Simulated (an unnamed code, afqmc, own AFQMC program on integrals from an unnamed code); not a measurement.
# How long does CCSD(T) take for Ge2Si2H7?

Ge2Si2H7 has 11 atoms, and is taken here as neutral and with spin multiplicity 2. A run at the CCSD(T)/def2-TZVPP level (278 basis functions) took 29 s in the unnamed code, on one NVIDIA H100 GPU and 1 thread of an AMD EPYC 7R13 (Zen 3).

Neighbour distances: Ge–Si 2.41 Å, Ge–H 1.54 Å, Si–H 1.50 Å. Single points, run with the unnamed code. Settings: unrestricted. Hardware for each run: one NVIDIA H100 GPU and 1 thread of an AMD EPYC 7R13 (Zen 3).

| Method | Basis | Energy (hartree) | Correlation energy (hartree) | Wall time | Notes |
| --- | --- | --- | --- | --- | --- |
| PBE | def2-TZVP (212 functions) | −4736.24739 | – | 4.4 s |  |
| r²SCAN | def2-TZVP (212 functions) | −4737.11634 | – | 5.0 s |  |
| B3LYP | def2-TZVP (212 functions) | −4737.31907 | – | 5.5 s |  |
| PBE0 | def2-TZVP (212 functions) | −4736.41841 | – | 8.5 s |  |
| ωB97M-V | def2-TZVP (212 functions) | −4736.88280 | – | 12 s |  |
| B2PLYP | def2-TZVP (212 functions) | −4736.09237 | – | 6.0 s | 38 frozen orbitals |
| MP2 | def2-QZVPP (528 functions) | −4733.25221 | −0.49028 | 10 s | 38 frozen orbitals |
| CCSD(T) | def2-TZVPP (278 functions) | −4733.21368 | −0.55229 | 29 s | 38 frozen orbitals |

No ratio to PBE/def2-TZVP is drawn for the higher levels, because of different settings or searches for a lower state.

The geometry is the same as above. Single point, computed with afqmc (an in-house AFQMC program). Settings: def2-SVP (135 functions); unrestricted; 23 correlated electrons; integrals made beforehand. AFQMC/HF (phaseless, with the HF trial state; statistical error 1.91 millihartree) result: energy −4732.38927 hartree.

The CCSD(T)/def2-TZVPP run was launched with `dft run in.yaml --threads 1 --pin off --events-out ev --progress --plain --max-ram 16896MiB --backend cuda --devices 0, --max-vram 18GiB`.

Each time is the wall time of a single run on a host shared with other jobs, which makes it rough. Other jobs may have used the GPU too. The unnamed code was a development build of December 2026, and later builds may differ in speed. Unless noted, its times include a search for a lower state from other starts. Results belong to these settings; their convergence is not shown here.
